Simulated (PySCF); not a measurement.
# C6H13B: results and run times by method

C6H13B has 20 atoms, and is taken here as neutral and with spin multiplicity 1. An NMR calculation at the PBE0/6-311G** level (204 basis functions) needed 44 s in PySCF, on 1 thread of an Arm Neoverse N1. Every run below took under a minute.

Neighbour distances: C–C 1.34 to 1.53 Å, B–C 1.58 Å, C–H 1.08 to 1.09 Å, B–H 1.17 Å. NMR calculations, run with PySCF 2.14.0 (with in-house routines). Settings: density fitting. Each run used 1 thread of an Arm Neoverse N1.
- B3LYP (pcSseg-1, 184 functions): 39 s; mean C shielding 115.9 ppm, mean H shielding 29.05 ppm, HOMO–LUMO gap 5.92 eV
- PBE0 (6-311G**, 204 functions): 44 s; mean C shielding 125.6 ppm, mean H shielding 29.20 ppm, HOMO–LUMO gap 6.31 eV

No ratio is drawn from the two times, since the runs differ in settings.

Times are wall-clock times, each measured once on a host shared with other jobs, which makes it rough. Results belong to these settings; their convergence is not shown here.
